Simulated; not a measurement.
# How long does r²SCAN take for BSi2H2F?

BSi2H2F has 6 atoms, and is taken here as neutral and with spin multiplicity 1. A run at the r²SCAN-D4/def2-SVP level (74 basis functions) needed 1.6 s, on 1 thread of an Intel Xeon Platinum 8488C (Sapphire Rapids). Every run below took under ten seconds.

Neighbour distances: Si–F 1.71 Å, B–Si 1.95 to 2.01 Å, B–H 1.21 Å. Single points, computed with an electronic-structure code. Each one ran with 1 thread of an Intel Xeon Platinum 8488C (Sapphire Rapids).

| Method | Basis | Energy (hartree) | HOMO–LUMO gap (eV) | Wall time | Notes |
| --- | --- | --- | --- | --- | --- |
| r²SCAN-D4 | def2-SVP (74 functions) | −704.39571 | 1.20 | 1.6 s | no search from other starts |
| HF | STO-3G (30 functions) | −694.63801 | – | 0.18 s |  |

No cost ratio is given, since the runs differ in settings.

The r²SCAN-D4/def2-SVP run was launched with `dft run input.yaml --threads 1 --pin off --max-ram 2610MiB --events-out events.jsonl --progress --plain --runs-dir runs`.

Each time is the wall time of a single run on a shared host, where other jobs can slow it. The times of the program are those of a development build of December 2026. Unless noted, its times include a search for a lower state from other starts. Results belong to these settings; their convergence is not shown here.
